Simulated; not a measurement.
# What PBE and PBE0 cost for ZrH2OCl2F2

ZrH2OCl2F2 has 8 atoms, and is taken here as neutral and with spin multiplicity 1. A geometry optimisation at the PBE0-D4/def2-SVP level (119 basis functions) needed 23 s, on 4 threads of an Arm Neoverse V1. Every run below took under a minute.

Neighbour distances at the start include: Zr–Cl 2.35 Å, Zr–F 1.89 Å, Zr–O 2.01 Å, Cl–H 1.33 Å. No bond of normal length joins ZrHOClF2 and HCl, which come within 2.20 Å. Geometry optimisation, computed with an electronic-structure code. Settings: def2-SVP (119 functions); core potential. PBE0-D4 took 23 s on 4 threads of an Arm Neoverse V1. Result: energy −1242.81331 hartree, dipole 3.64 D.

Neighbour distances at the start include: Zr–Cl 2.36 Å, Zr–F 1.91 Å, Zr–O 2.02 Å, Cl–H 1.34 Å. No bond of normal length joins ZrHOClF2 and HCl, which come within 2.20 Å. Geometry optimisation, computed with an electronic-structure code. Settings: def2-SVP (119 functions); core potential. PBE took 42 s on 2 threads of an Intel Xeon Platinum 8259CL (Cascade Lake). Result: energy −1242.76498 hartree, dipole 3.25 D.

The PBE0-D4 run was launched with `dft run input.yaml --threads 4 --pin off --max-ram 5120MiB --backend cpu --events-out ev --progress --plain --runs-dir out`.

Each time is the wall time of a single run on a host shared with other jobs, which makes it rough. The program was a development build of December 2026, and later builds may differ in speed. Unless noted, its times include a search for a lower state from other starts. Results belong to these settings; their convergence is not shown here.
